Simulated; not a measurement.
Timings for CHFSi: r²SCAN and PBE0

CHFSi (SMILES C#[Si]F) has 4 atoms, and is taken here as neutral and with spin multiplicity 3, which need not be its ground state. A run at the PBE0/def2-TZVPD level (129 basis functions) took 14 s, on 1 thread of an Intel Xeon at 2.5 GHz (Skylake/Cascade Lake). Every run below took under a minute.

Neighbour distances: Si–F 1.60 Å, Si–C 1.67 Å, C–H 1.08 Å. Single point, computed with an electronic-structure code. Settings: def2-TZVPD (129 functions); unrestricted. PBE0 took 14 s on 1 thread of an Intel Xeon at 2.5 GHz (Skylake/Cascade Lake). Result: energy −427.72049 hartree.

Another geometry was used too. Neighbour distances: Si–F 1.60 Å, Si–C 1.70 Å, C–H 1.09 Å. Single point, run with an electronic-structure code. Settings: def2-SVP (51 functions); unrestricted; no search from other starts. r²SCAN-D4 took 3.6 s on 1 thread of an Intel Xeon at 2.5 GHz (Skylake/Cascade Lake). Result: energy −427.57349 hartree.

The PBE0/def2-TZVPD run was launched with:
    dft run input.yaml --threads 1 --pin off --max-ram 2610MiB --events-out events.jsonl --progress --plain --runs-dir runs

Each time is the wall time of a single run on a shared host, where other jobs can slow it. The times of the program are those of a development build of December 2026. Unless noted, its times include a search for a lower state from other starts. The results hold for the settings shown, and need not be converged.
